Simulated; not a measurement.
# WH6ClF: results and run times by method

WH6ClF has 9 atoms, and is taken here as neutral and with spin multiplicity 1. A geometry optimisation at the PBE0/def2-mTZVP level (95 basis functions) finished in 50 s, on 2 threads of an Arm Neoverse N1. Every run below took under a minute.

Neighbour distances at the start: W–Cl 2.33 Å, W–F 1.84 Å, W–H 1.68 to 1.70 Å, H–H 0.71 Å. No bond of normal length joins WH4ClF and H2, which come within 2.13 Å. Geometry optimisation, computed with an electronic-structure code. Settings: def2-mTZVP (95 functions); core potential. PBE0 took 50 s on 2 threads of an Arm Neoverse N1. Result: energy −630.49049 hartree, dipole 1.94 D.

Neighbour distances at the start: W–Cl 2.30 Å, W–F 1.87 Å, W–H 1.66 to 1.68 Å, H–H 0.72 Å. No bond of normal length joins WH4ClF and H2, which come within 2.13 Å. Geometry optimisation, computed with an electronic-structure code. Settings: def2-SVP (94 functions); core potential. r²SCAN took 51 s on 2 threads of an Arm Neoverse V2. Result: energy −630.46223 hartree, dipole 2.39 D.

The PBE0/def2-mTZVP run was launched with `dft run input.yaml --threads 2 --pin off --max-ram 3072MiB --backend cpu --events-out ev --progress --plain --runs-dir out`.

Times are wall-clock times, each measured once on a shared host, where other jobs can slow it. The times of the program are those of a development build of December 2026. Unless noted, its times include a search for a lower state from other starts. The results hold for the settings shown, and need not be converged.
